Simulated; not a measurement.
# TiSn: results and run times by method

The system is a crystal of composition TiSn. A relaxation of cell and atoms at the r²SCAN level (2 atoms, 9×9×4 k mesh) finished in 7.0 s, on 4 threads of an Intel Xeon 6975P-C (Granite Rapids).

Starting cell: 2 atoms, space group P-6m2, edges of 2.801, 2.801 and 4.428 Å, angles of 90°, 90° and 120°, 15.04 Å³ per atom. Relaxations of cell and atoms, computed with an electronic-structure code. Settings: a 9×9×4 k mesh; no spin polarisation. Each one ran with 4 threads of an Intel Xeon 6975P-C (Granite Rapids).
- PBE (plane waves to 420 eV with PAW): 5.8 s; relaxed volume 20.03 Å³/atom, no gap
- PBEsol (plane waves to 420 eV with PAW): 5.1 s; relaxed volume 19.24 Å³/atom, no gap
- r²SCAN (plane waves to 500 eV with PAW): 7.0 s; relaxed volume 19.67 Å³/atom, no gap

No ratio to PBE is drawn for r²SCAN, since the runs differ in settings.

The r²SCAN run was launched with `dft run input.yaml --threads 4 --pin off --max-ram 6144MiB --backend cpu --events-out ev --progress --plain --runs-dir out`.

Times are wall-clock times, each measured once on a shared host, where other jobs can slow it. The times of the program are those of a development build of December 2026. Results belong to these settings; their convergence is not shown here.
